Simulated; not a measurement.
# How long does CCSD(T) take for CH4OSi2?

CH4OSi2 has 8 atoms, and is taken here as neutral and with spin multiplicity 1. A run at the CCSD(T)/def2-TZVPP level (202 basis functions) took 53 s, on 2 threads of an Arm Neoverse V2. Every run below took under a minute.

Neighbour distances: Si–O 1.63 Å, Si–C 1.67 Å, Si–H 1.47 to 1.48 Å, O–H 0.96 Å. Single points, computed with an electronic-structure code. Settings: def2-TZVPP (202 functions). Hardware for each run: 2 threads of an Arm Neoverse V2.

| Method | Energy (hartree) | Correlation energy (hartree) | HOMO–LUMO gap (eV) | Wall time | Notes |
| --- | --- | --- | --- | --- | --- |
| PBE-D4 | −694.30336 | – | – | 2.0 s |  |
| r²SCAN-D4 | −694.61666 | – | – | 4.5 s |  |
| B3LYP-D4 | −694.78488 | – | – | 2.8 s |  |
| PBE0-D4 | −694.35587 | – | 4.69 | 2.8 s |  |
| ωB97M-V | −694.64476 | – | – | 9.5 s |  |
| CCSD(T) | −693.61853 | −0.68847 | – | 53 s | 12 frozen orbitals |

With matching settings and hardware, r²SCAN-D4 took about 2.3 times as long as PBE-D4, ωB97M-V about 4.8 times and CCSD(T) about 27 times.

The CCSD(T) run was launched with `dft run in.yaml --threads 2 --pin off --events-out ev --progress --plain --max-ram 4352MiB`.

Times are wall-clock times, each measured once on a shared host, where other jobs can slow it. The program was a development build of December 2026, and later builds may differ in speed. Unless noted, its times include a search for a lower state from other starts. Results belong to these settings; their convergence is not shown here.
